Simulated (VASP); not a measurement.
# Timings for Ti: PBE, r²SCAN and more

The system is a crystal of composition Ti. A run at the r²SCAN level (2 atoms, 8×8×8 k mesh) took 89 s in VASP, with 1 MPI rank on an Intel Xeon 6975P-C (Granite Rapids). Every run below took under five minutes.

Cell: 2 atoms, space group I4_1/amd, edges of 3.821 Å, angles of 97.4°, 97.4° and 137.8°, 17.47 Å³ per atom. Single points with forces and stress, run with VASP 6.6.1. Settings: an 8×8×8 k mesh; no spin polarisation.

| Method | Basis | Gap (eV) | Pressure (GPa) | Wall time | Hardware | Notes |
| --- | --- | --- | --- | --- | --- | --- |
| PBE | PAW (Ti_sv), 520 eV | none | 0.0 | 96 s | 1 MPI rank, Intel Xeon Platinum 8375C (Ice Lake) | also fields on a grid |
| PBEsol | PAW (Ti_sv), 500 eV | none | −4.3 | 24 s | 1 MPI rank, Intel Xeon Platinum 8481C (Sapphire Rapids) | also fields on a grid |
| r²SCAN | PAW (Ti_sv), 520 eV | none | −0.9 | 89 s | 1 MPI rank, Intel Xeon 6975P-C (Granite Rapids) |  |

No ratio to PBE is drawn for r²SCAN, since the runs differ in hardware and settings. The time of r²SCAN includes a first step with PBE, which took 18 s. A busy host probably lengthened the run of r²SCAN.

Each step of the r²SCAN run was launched with `mpirun -np 1 vasp_std > vasp.out`.

Each time is the wall time of a single run on a host shared with other jobs, which makes it rough. The results hold for the settings shown, and need not be converged.
